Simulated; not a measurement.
# What r²SCAN and CCSD(T) cost for C3H5ClN2Si

C3H5ClN2Si (SMILES [SiH3]c1cnc(Cl)[nH]1) has 12 atoms, and is taken here as neutral and with spin multiplicity 1. A run at the CCSD(T)/def2-SVP level (131 basis functions) finished in 63 s, on 2 threads of an AMD EPYC (Zen 3).

Neighbour distances include: C–Cl 1.71 Å, Si–C 1.86 Å, C–N 1.31 to 1.39 Å, C–C 1.39 Å. Single points, run with an electronic-structure code. Each run used 2 threads of an AMD EPYC (Zen 3).

| Method | Basis | Energy (hartree) | Correlation energy (hartree) | Wall time | Notes |
| --- | --- | --- | --- | --- | --- |
| MP2 | def2-TZVPP (309 functions) | −975.12410 | −1.18687 | 36 s | 15 frozen orbitals |
| CCSD(T) | def2-SVP (131 functions) | −974.45672 | −1.03454 | 63 s | 15 frozen orbitals |

No cost ratio is given, since the runs differ in settings.

Another geometry was used too. Neighbour distances include: C–Cl 1.69 Å, Si–C 1.87 Å, C–N 1.30 to 1.38 Å, C–C 1.37 Å. Single point, run with an electronic-structure code. Settings: def2-SVP (131 functions); no search from other starts. r²SCAN-D4 took 8.1 s on 2 threads of an AMD EPYC (Zen 3). Result: energy −975.93227 hartree, HOMO–LUMO gap 5.10 eV.

The CCSD(T)/def2-SVP run was launched with `dft run input.yaml --threads 2 --pin off --max-ram 5220MiB --events-out events.jsonl --progress --plain --runs-dir runs`.

Times are wall-clock times, each measured once on a shared host, where other jobs can slow it. The program was a development build of December 2026, and later builds may differ in speed. Unless noted, its times include a search for a lower state from other starts. The results hold for the settings shown, and need not be converged.
